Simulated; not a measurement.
# Li6Al2: results and run times by method

Li6Al2 has 8 atoms, and is taken here with a charge of +1 and with spin multiplicity 2. A run at the PBE0-D4/def2-TZVP level (158 basis functions) finished in 2.6 s, on 4 threads of an Intel Xeon 6975P-C (Granite Rapids), building on an earlier run. Every run below took under ten seconds.

Neighbour distances: Al–Al 2.68 Å, Li–Al 2.64 to 2.72 Å, Li–Li 2.79 to 3.00 Å. Single points, computed with an electronic-structure code. Settings: def2-TZVP (158 functions); unrestricted; no search from other starts; started from an earlier run. Hardware for each run: 4 threads of an Intel Xeon 6975P-C (Granite Rapids).

| Method | Energy (hartree) | Wall time |
| --- | --- | --- |
| PBE-D4 | −529.46153 | 1.8 s |
| r²SCAN-D4 | −529.77661 | 7.5 s |
| PBE0-D4 | −529.52451 | 2.6 s |

No ratio to PBE-D4 is drawn for r²SCAN-D4 or PBE0-D4, because of a start from an earlier run. ⟨S²⟩ of the unrestricted determinant reaches 0.90, against 0.75 for a pure spin state.

The PBE0-D4 run was launched with `dft run in.yaml --threads 4 --pin off --events-out ev --progress --plain --max-ram 3916MiB`.

Each time is the wall time of a single run on a host shared with other jobs, which makes it rough. The program was a development build of December 2026, and later builds may differ in speed. The results hold for the settings shown, and need not be converged.
